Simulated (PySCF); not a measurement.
# C7H7N at 4 levels of theory: results, times and hardware

C7H7N (SMILES C=Cc1ccccn1) has 15 atoms, and is taken here as neutral and with spin multiplicity 1. An NMR calculation at the PBE0/pcSseg-2 level (386 basis functions) needed 32 s in PySCF, on 2 threads of an AMD EPYC 9B45 (Zen 5). Every run below took under a minute.

Neighbour distances: C–N 1.32 to 1.34 Å, C–C 1.33 to 1.47 Å, C–H 1.08 to 1.09 Å. NMR calculations, computed with PySCF 2.14.0 (with in-house routines). Settings: pcSseg-2 (386 functions); density fitting. Hardware for each run: 2 threads of an AMD EPYC 9B45 (Zen 5).

| Method | Mean C shielding (ppm) | Mean H shielding (ppm) | HOMO–LUMO gap (eV) | Wall time | Notes |
| --- | --- | --- | --- | --- | --- |
| KT3 | 50.2 | 24.58 | 3.71 | 38 s |  |
| B97-2 | 43.5 | 24.34 | 5.20 | 24 s |  |
| PBE0 | 41.1 | 24.15 | 5.47 | 32 s | also field gradients |
| ωB97X-D | 39.9 | 24.23 | 8.90 | 36 s |  |

At the same numerical settings on the same kind of machine, ωB97X-D took about as long as KT3. No ratio to KT3 is drawn for PBE0, since the runs differ in settings.

Times are wall-clock times, each measured once on a shared host, where other jobs can slow it. Results belong to these settings; their convergence is not shown here.
